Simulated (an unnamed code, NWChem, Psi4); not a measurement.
# C2F4: results and run times by method

C2F4 has 6 atoms, and is taken here as neutral and with spin multiplicity 1. A run at the CCSD(T)/cc-pVQZ level (330 basis functions) finished in 9.0 s in the unnamed code, on one NVIDIA H100 GPU and 2 threads of an AMD EPYC 7R13 (Zen 3).

Neighbour distances: C–F 1.33 Å, C–C 1.33 Å. Single points, run with the unnamed code.

| Method | Basis | Energy (hartree) | Correlation energy (hartree) | HOMO–LUMO gap (eV) | Wall time | Hardware | Notes |
| --- | --- | --- | --- | --- | --- | --- | --- |
| PBE | cc-pVQZ (330 functions) | −475.29005 | – | 5.79 | 4.4 s | 1 × NVIDIA H100 + 2 threads, AMD EPYC 7R13 (Zen 3) |  |
| B97M-V | cc-pVQZ (330 functions) | −475.59851 | – | – | 6.0 s | 1 × NVIDIA H100 + 2 threads, AMD EPYC 7R13 (Zen 3) |  |
| r²SCAN | cc-pVQZ (330 functions) | −475.54149 | – | – | 6.5 s | 1 × NVIDIA H100 + 2 threads, AMD EPYC 7R13 (Zen 3) |  |
| HF | cc-pVQZ (330 functions) | −473.63746 | – | – | 45 s | 1 thread, AMD EPYC 7R13 (Zen 3) | unrestricted |
| B3LYP | cc-pVQZ (330 functions) | −475.74383 | – | – | 3.6 s | 1 × NVIDIA H100 + 2 threads, AMD EPYC 7R13 (Zen 3) |  |
| PBE0 | cc-pVQZ (330 functions) | −475.27852 | – | 8.32 | 9.0 s | 1 × NVIDIA H100 + 2 threads, AMD EPYC 7R13 (Zen 3) |  |
| ωB97M-V | cc-pVQZ (330 functions) | −475.63080 | – | 12.93 | 8.5 s | 1 × NVIDIA H100 + 2 threads, AMD EPYC 7R13 (Zen 3) |  |
| B2PLYP | cc-pVQZ (330 functions) | −475.50449 | – | – | 9.0 s | 1 × NVIDIA H100 + 2 threads, AMD EPYC 7R13 (Zen 3) | 6 frozen orbitals |
| RPA@PBE | cc-pVQZ (330 functions) | −475.69671 | −2.14104 | – | 14 s | 1 × NVIDIA H100 + 2 threads, AMD EPYC 7R13 (Zen 3) | 6 frozen orbitals |
| SC-NEVPT2(8,8) | cc-pVTZ (180 functions) | −474.87939 | – | – | 7.5 s | 1 × NVIDIA H100 + 2 threads, AMD EPYC 7R13 (Zen 3) | frozen core |
| CCSD(T) | cc-pVQZ (330 functions) | −475.09683 | −1.45936 | – | 9.0 s | 1 × NVIDIA H100 + 2 threads, AMD EPYC 7R13 (Zen 3) | 6 frozen orbitals |
| BCCD(T) | cc-pVQZ (330 functions) | −475.09749 | −1.46002 | – | 9.5 s | 1 × NVIDIA H100 + 2 threads, AMD EPYC 7R13 (Zen 3) | 6 frozen orbitals |
| CCSDT(Q) | cc-pVDZ (84 functions) | −474.47546 | −1.03642 | – | 1.8 min | 1 × NVIDIA H100 + 2 threads, AMD EPYC 7R13 (Zen 3) | 6 frozen orbitals |

No ratio to PBE/cc-pVQZ is drawn for the higher levels, because of different settings or a GPU on a shared host.

Another geometry was used too. Neighbour distances: C–F 1.31 Å, C–C 1.32 Å. Single points, computed with Psi4 1.11. Settings: 6-31G* (84 functions).

| Method | Energy (hartree) | Correlation energy (hartree) | HOMO–LUMO gap (eV) | Notes |
| --- | --- | --- | --- | --- |
| SVWN5 | −472.30294 | – | 5.74 |  |
| r²SCAN | −475.29548 | – | 6.35 | also forces |
| HF | −473.41040 | – | 16.16 |  |
| B3LYP | −475.49389 | – | 7.81 |  |
| DSD-PBEP86 | −474.67999 | – | – | 6 frozen orbitals; density fitting for correlation |
| MP2 | −474.32681 | −0.91641 | – | 6 frozen orbitals |
| MP3 | −474.32642 | −0.91603 | – | 6 frozen orbitals |
| CCSD(T) | −474.36446 | −0.95406 | – | 6 frozen orbitals |

MP2 gives 96 % of the correlation energy of CCSD(T).

Neighbour distances at the start: C–F 1.32 Å, C–C 1.34 Å. Geometry optimisations, computed with the unnamed code.

| Method | Basis | Energy (hartree) | Wall time | Hardware | Notes |
| --- | --- | --- | --- | --- | --- |
| PBE-D4 | def2-SVP (84 functions) | −474.70426 | 21 s | 2 threads, Intel Xeon at 2.5 GHz (Skylake/Cascade Lake) |  |
| r²SCAN-D4 | def2-TZVPP (186 functions) | −475.52870 | 16 s | 4 threads, Intel Xeon Platinum 8259CL (Cascade Lake) |  |
| B3LYP-D4 | def2-TZVPP (186 functions) | −475.73468 | 14 s | 4 threads, Intel Xeon Platinum 8259CL (Cascade Lake) |  |
| B2PLYP | def2-TZVPP (186 functions) | −475.45687 | 48 s | 4 threads, Arm Neoverse V1 | 6 frozen orbitals |

No ratio to PBE-D4/def2-SVP is drawn for r²SCAN-D4/def2-TZVPP, B3LYP-D4/def2-TZVPP or B2PLYP/def2-TZVPP, since the runs differ in hardware and settings.

Neighbour distances: C–F 1.31 Å, C–C 1.32 Å. Single points, computed with NWChem 7.3.0. Settings: 6-31G* (84 functions).

| Method | Energy (hartree) | Correlation energy (hartree) | HOMO–LUMO gap (eV) | Notes |
| --- | --- | --- | --- | --- |
| PBE | −475.04052 | – | 5.82 | also forces |
| r²SCAN | −475.29548 | – | 6.35 | also forces |
| HF | −473.41040 | – | 16.16 | also forces |
| B3LYP | −475.49389 | – | – | also forces |
| B2PLYP | −475.11802 | – | – | 6 frozen orbitals |
| MP2 | −474.32681 | −0.91641 | – | 6 frozen orbitals; also forces |
| MP3 | −474.32642 | −0.91603 | – | 6 frozen orbitals |
| CCSD(T) | −474.36446 | −0.95406 | – | 6 frozen orbitals |

MP2 gives 96 % of the correlation energy of CCSD(T).

The CCSD(T)/cc-pVQZ run was launched with `dft run in.yaml --threads 2 --pin off --events-out ev --progress --plain --max-ram 49920MiB --backend cuda --devices 0, --max-vram 37GiB`.

Each time is the wall time of a single run on a host shared with other jobs, which makes it rough. Other jobs may have used the GPU too. The times of the unnamed code are those of a development build of December 2026. Unless noted, its times include a search for a lower state from other starts. The results hold for the settings shown, and need not be converged.
